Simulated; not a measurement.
# The cost of calculations on LaOs2B2

The system is a crystal of composition LaOs2B2. A run at the r²SCAN level (10 atoms, 4×4×4 k mesh) finished in 54 s, on 1 thread of an AMD EPYC 7R43 (Zen 3). Every run below took under five minutes.

Starting cell: 10 atoms, space group Fddd, edges of 6.861, 6.068 and 5.651 Å, angles of 71.6°, 57° and 51.4°, 15.42 Å³ per atom. Relaxation of cell and atoms, run with an electronic-structure code. Settings: plane waves to 420 eV with PAW; an 8×8×8 k mesh; no spin polarisation. PBE took 3.8 min on 1 thread of an Arm Neoverse V2. Result: relaxed volume 15.51 Å³/atom, no gap.

Another cell: 10 atoms, space group Fddd, edges of 5.627, 5.627 and 6.174 Å, angles of 105.4°, 105.4° and 114.6°, 15.47 Å³ per atom. Single point with forces, stress and fields on a grid, run with an electronic-structure code. Settings: plane waves to 500 eV with PAW; a 4×4×4 k mesh; no spin polarisation. r²SCAN took 54 s on 1 thread of an AMD EPYC 7R43 (Zen 3). Result: no gap, pressure −1.0 GPa, largest force 0.340 eV/Å.

The r²SCAN run was launched with `dft run input.yaml --threads 1 --pin off --max-ram 2560MiB --backend cpu --events-out ev --progress --plain --runs-dir out`.

Times are wall-clock times, each measured once on a shared host, where other jobs can slow it. The program was a development build of December 2026, and later builds may differ in speed. The results hold for the settings shown, and need not be converged.
